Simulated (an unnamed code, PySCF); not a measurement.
# How long does CCSD(T) take for C2H3F2?

C2H3F2 has 7 atoms, and is taken here with a charge of +1 and with spin multiplicity 1. A run at the CCSD(T)/ANO-RCC-VDZP level (71 basis functions) finished in 11 s in PySCF, on 1 thread of an AMD EPYC 9R45 (Zen 5).

Neighbour distances: C–F 1.36 Å, C–C 1.47 Å, C–H 1.08 to 1.10 Å. Single point, computed with PySCF 2.14.0. Settings: ANO-RCC-VDZP (71 functions); sfX2C. CCSD(T) (4 frozen orbitals) took 11 s on 1 thread of an AMD EPYC 9R45 (Zen 5). Result: energy −276.92466 hartree, correlation energy −0.65800 hartree.

Neighbour distances: C–F 1.36 Å, C–C 1.47 Å, C–H 1.08 to 1.10 Å. Single point with forces, computed with the unnamed code. Settings: def2-SVP (71 functions); density fitting; scalar-relativistic; r²SCAN0. Result: energy −277.06681 hartree.

The CCSD(T)/ANO-RCC-VDZP run was launched with `OMP_NUM_THREADS=1 python job.py`.

Each time is the wall time of a single run on a host shared with other jobs, which makes it rough. The unnamed code was a development build of December 2026. The results hold for the settings shown, and need not be converged.
